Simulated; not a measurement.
# How long does MP2 take for CF2Si2?

CF2Si2 (SMILES F[Si](F)=C=[Si]) has 5 atoms, and is taken here as neutral and with spin multiplicity 3, which need not be its ground state. A run at the MP2/def2-TZVPP level (177 basis functions) finished in 73 s, on 1 thread of an Intel Xeon 6975P-C (Granite Rapids). Every run below took under five minutes.

Neighbour distances: Si–F 1.62 Å, Si–C 1.71 to 1.83 Å. Single points, computed with an electronic-structure code. Settings: unrestricted. Hardware for each run: 1 thread of an Intel Xeon 6975P-C (Granite Rapids).

| Method | Basis | Energy (hartree) | Correlation energy (hartree) | Dipole (D) | Wall time | Notes |
| --- | --- | --- | --- | --- | --- | --- |
| PBE0 | def2-TZVPD (203 functions) | −816.37712 | – | 3.07 | 38 s | also forces |
| MP2 | def2-TZVPP (177 functions) | −815.51661 | −0.79118 | – | 73 s | 13 frozen orbitals |
| CCSD(T) | def2-SVP (78 functions) | −814.86630 | −0.65825 | – | 20 s | 13 frozen orbitals |

No ratio to PBE0/def2-TZVPD is drawn for MP2/def2-TZVPP or CCSD(T)/def2-SVP, since the runs differ in settings. ⟨S²⟩ of the unrestricted determinant reaches 2.17, against 2.00 for a pure spin state.

Another geometry was used too. Neighbour distances: Si–F 1.62 Å, Si–C 1.76 to 1.82 Å. Single point, computed with an electronic-structure code. Settings: def2-SVP (78 functions); unrestricted; no search from other starts. r²SCAN-D4 took 5.1 s on 1 thread of an Intel Xeon 6975P-C (Granite Rapids). Result: energy −816.18699 hartree.

The MP2/def2-TZVPP run was launched with `dft run input.yaml --threads 1 --pin off --max-ram 2610MiB --events-out events.jsonl --progress --plain --runs-dir runs`.

Each time is the wall time of a single run on a host shared with other jobs, which makes it rough. The program was a development build of December 2026, and later builds may differ in speed. Unless noted, its times include a search for a lower state from other starts. The results hold for the settings shown, and need not be converged.
